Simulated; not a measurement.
# Timings for S2F: PBE, CCSD(T) and more

S2F has 3 atoms, and is taken here with a charge of +1 and with spin multiplicity 3, which need not be its ground state. A run at the CCSD(T)/def2-QZVPP level (197 basis functions) needed 45 s, on 4 threads of an Arm Neoverse V2. Every run below took under five minutes.

Neighbour distances: S–S 1.88 Å, S–F 1.63 Å. Single points, computed with an electronic-structure code. Settings: unrestricted.

| Method | Basis | Energy (hartree) | Correlation energy (hartree) | Wall time | Hardware | Notes |
| --- | --- | --- | --- | --- | --- | --- |
| PBE | cc-pVDZ (50 functions) | −895.37745 | – | 3.8 s | 1 thread, Arm Neoverse V1 |  |
| r²SCAN | cc-pVDZ (50 functions) | −895.70668 | – | 8.0 s | 1 thread, Arm Neoverse V1 |  |
| HF | cc-pVDZ (50 functions) | −894.09830 | – | 1.8 s | 1 thread, Arm Neoverse V1 |  |
| HSE06 | cc-pVDZ (50 functions) | −895.40996 | – | 2.5 s | 1 thread, Arm Neoverse V1 |  |
| PBE0 | cc-pVDZ (50 functions) | −895.42760 | – | 2.6 s | 1 thread, Arm Neoverse V1 |  |
| ωB97M-V | cc-pVDZ (50 functions) | −895.73300 | – | 14 s | 1 thread, Arm Neoverse V1 |  |
| PBE-QIDH | cc-pVDZ (50 functions) | −895.18313 | – | 3.7 s | 1 thread, Arm Neoverse V1 | 11 frozen orbitals |
| RPA@PBE | cc-pVDZ (50 functions) | −894.72622 | −0.66989 | 6.0 s | 1 thread, Arm Neoverse V1 | 11 frozen orbitals |
| CCSD(T) | cc-pVDZ (50 functions) | −894.55164 | −0.45334 | 8.5 s | 1 thread, Arm Neoverse V1 | 11 frozen orbitals |
| CCSD(T) | def2-TZVPP (115 functions) | −894.77985 | −0.59741 | 12 s | 1 × NVIDIA H100 + 2 threads, AMD EPYC 7R13 (Zen 3) | 11 frozen orbitals |
| CCSD(T) | def2-QZVPP (197 functions) | −894.85811 | −0.64680 | 45 s | 4 threads, Arm Neoverse V2 | 11 frozen orbitals |
| CCSDT(Q) | cc-pVDZ (50 functions) | −894.55454 | −0.45623 | 96 s | 1 thread, Arm Neoverse V1 | 11 frozen orbitals |

No ratio to PBE/cc-pVDZ is drawn for the higher levels, because of different hardware or settings or searches for a lower state. CCSDT(Q)/cc-pVDZ lies 2.90 millihartree below CCSD(T)/cc-pVDZ.

Another geometry was used too. Neighbour distances: S–S 1.95 Å, S–F 1.74 Å. Single points, run with an electronic-structure code. Hardware for each run: 1 thread of an Arm Neoverse V1.

| Method | Basis | Energy (hartree) | Correlation energy (hartree) | Wall time | Notes |
| --- | --- | --- | --- | --- | --- |
| PBE | cc-pVDZ (50 functions) | −895.33475 | – | 11 s | unrestricted |
| MP2 | cc-pVDZ (50 functions) | −894.41988 | −0.38407 | 4.4 s | 11 frozen orbitals; unrestricted |
| MRCISD+Q(2,4) | 6-31G (35 functions) | −894.10989 | – | 14 s | frozen core; restricted open-shell |

No ratio to PBE/cc-pVDZ is drawn for MP2/cc-pVDZ or MRCISD+Q(2,4)/6-31G, because of different settings or searches for a lower state. ⟨S²⟩ of the unrestricted determinant reaches 2.75, against 2.00 for a pure spin state.

The CCSD(T)/def2-QZVPP run was launched with `dft run in.yaml --threads 4 --pin off --events-out ev --progress --plain --max-ram 9574MiB`.

Times are wall-clock times, each measured once on a host shared with other jobs, which makes it rough. Other jobs may have used the GPU too. The program was a development build of December 2026, and later builds may differ in speed. Unless noted, its times include a search for a lower state from other starts. Results belong to these settings; their convergence is not shown here.
